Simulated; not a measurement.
# What PBE and CCSD(T) cost for C2H5NSi

C2H5NSi has 9 atoms, and is taken here as neutral and with spin multiplicity 1. A run at the CCSD(T)/def2-TZVPP level (205 basis functions) took 60 s, on 2 threads of an Arm Neoverse V2.

Neighbour distances include: Si–C 1.71 to 1.84 Å, C–N 1.29 Å, Si–H 1.48 Å, N–H 1.02 Å. Single points, computed with an electronic-structure code. Settings: def2-TZVPP (205 functions). Each one ran with 2 threads of an Arm Neoverse V2.
- PBE-D4: 1.9 s; energy −423.08365 hartree
- r²SCAN-D4: 4.1 s; energy −423.29006 hartree
- B3LYP-D4: 2.3 s; energy −423.43388 hartree
- PBE0-D4: 2.6 s; energy −423.11435 hartree, HOMO–LUMO gap 3.89 eV
- ωB97M-V: 8.0 s; energy −423.31381 hartree
- CCSD(T) (8 frozen orbitals): 60 s; energy −422.66410 hartree, correlation energy −0.70837 hartree

On like hardware and at like settings, r²SCAN-D4 took about 2.1 times as long as PBE-D4, ωB97M-V about 4.2 times and CCSD(T) about 31 times.

The CCSD(T) run was launched with `dft run in.yaml --threads 2 --pin off --events-out ev --progress --plain --max-ram 4352MiB`.

Each time is the wall time of a single run on a host shared with other jobs, which makes it rough. The times of the program are those of a development build of December 2026. Unless noted, its times include a search for a lower state from other starts. The results hold for the settings shown, and need not be converged.
